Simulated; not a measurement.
# C2H6FNSi at 8 levels of theory: results, times and hardware

C2H6FNSi (SMILES NC(F)=C[SiH3]) has 11 atoms, and is taken here as neutral and with spin multiplicity 1. A run at the CCSD(T)/def2-TZVPP level (250 basis functions) finished in 2.6 min, on 4 threads of an Arm Neoverse V1.

Neighbour distances include: Si–C 1.84 Å, C–F 1.34 Å, C–N 1.36 Å, C–C 1.33 Å. Single points, run with an electronic-structure code. Each one ran with 4 threads of an Arm Neoverse V1.

| Method | Basis | Energy (hartree) | Correlation energy (hartree) | HOMO–LUMO gap (eV) | Dipole (D) | Wall time | Notes |
| --- | --- | --- | --- | --- | --- | --- | --- |
| PBE-D4 | def2-TZVPP (250 functions) | −523.58840 | – | 4.72 | 3.44 | 2.4 s | also forces |
| r²SCAN-D4 | def2-TZVPP (250 functions) | −523.85528 | – | 5.20 | 3.49 | 4.6 s | also forces |
| PBE0-D4 | def2-TZVPP (250 functions) | −523.62732 | – | 6.80 | – | 2.6 s |  |
| ωB97M-V | def2-TZVPP (250 functions) | −523.89087 | – | 10.76 | 3.36 | 11 s | also forces |
| ωB97X-V | def2-TZVPP (250 functions) | −523.87812 | – | 11.18 | – | 7.0 s |  |
| B2PLYP | def2-TZVPP (250 functions) | −523.70804 | – | – | – | 5.0 s | 9 frozen orbitals |
| MP2 | def2-QZVPP (478 functions) | −523.13352 | −0.97299 | – | – | 21 s | 9 frozen orbitals |
| CCSD(T) | def2-TZVPP (250 functions) | −523.11977 | −0.97871 | – | – | 2.6 min | 9 frozen orbitals |

At the same numerical settings on the same kind of machine, r²SCAN-D4/def2-TZVPP took about 1.9 times as long as PBE-D4/def2-TZVPP, and ωB97M-V/def2-TZVPP about 4.5 times. No ratio to PBE-D4/def2-TZVPP is drawn for the other higher levels, since the runs differ in settings.

The CCSD(T)/def2-TZVPP run was launched with `dft run in.yaml --threads 4 --pin off --events-out ev --progress --plain --max-ram 10444MiB`.

Times are wall-clock times, each measured once on a shared host, where other jobs can slow it. The times of the program are those of a development build of December 2026. Unless noted, its times include a search for a lower state from other starts. Results belong to these settings; their convergence is not shown here.
